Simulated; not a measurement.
# Timings for C5H5NOSi: r²SCAN, CCSD(T) and more

C5H5NOSi (SMILES C#Cc1coc([SiH3])n1) has 13 atoms, and is taken here as neutral and with spin multiplicity 1. A run at the CCSD(T)/def2-SVP level (141 basis functions) finished in 97 s, on 2 threads of an AMD EPYC (Zen 3).

Neighbour distances include: Si–C 1.89 Å, C–O 1.35 to 1.37 Å, C–N 1.30 to 1.39 Å, C–C 1.21 to 1.42 Å. Single points, computed with an electronic-structure code. Hardware for each run: 2 threads of an AMD EPYC (Zen 3).

| Method | Basis | Energy (hartree) | Correlation energy (hartree) | Wall time | Notes |
| --- | --- | --- | --- | --- | --- |
| MP2 | def2-TZVPP (329 functions) | −611.84724 | −1.31350 | 42 s | 12 frozen orbitals |
| CCSD(T) | def2-SVP (141 functions) | −611.22562 | −1.16241 | 97 s | 12 frozen orbitals |

No cost ratio is given, since the runs differ in settings.

Another geometry was used too. Neighbour distances include: Si–C 1.88 Å, C–O 1.34 to 1.35 Å, C–N 1.30 to 1.37 Å, C–C 1.20 to 1.41 Å. Single point, computed with an electronic-structure code. Settings: def2-SVP (141 functions); no search from other starts. r²SCAN-D4 took 7.2 s on 2 threads of an AMD EPYC (Zen 3). Result: energy −612.37279 hartree, HOMO–LUMO gap 4.54 eV.

The CCSD(T)/def2-SVP run was launched with `dft run input.yaml --threads 2 --pin off --max-ram 5220MiB --events-out events.jsonl --progress --plain --runs-dir runs`.

Times are wall-clock times, each measured once on a shared host, where other jobs can slow it. The times of the program are those of a development build of December 2026. Unless noted, its times include a search for a lower state from other starts. Results belong to these settings; their convergence is not shown here.
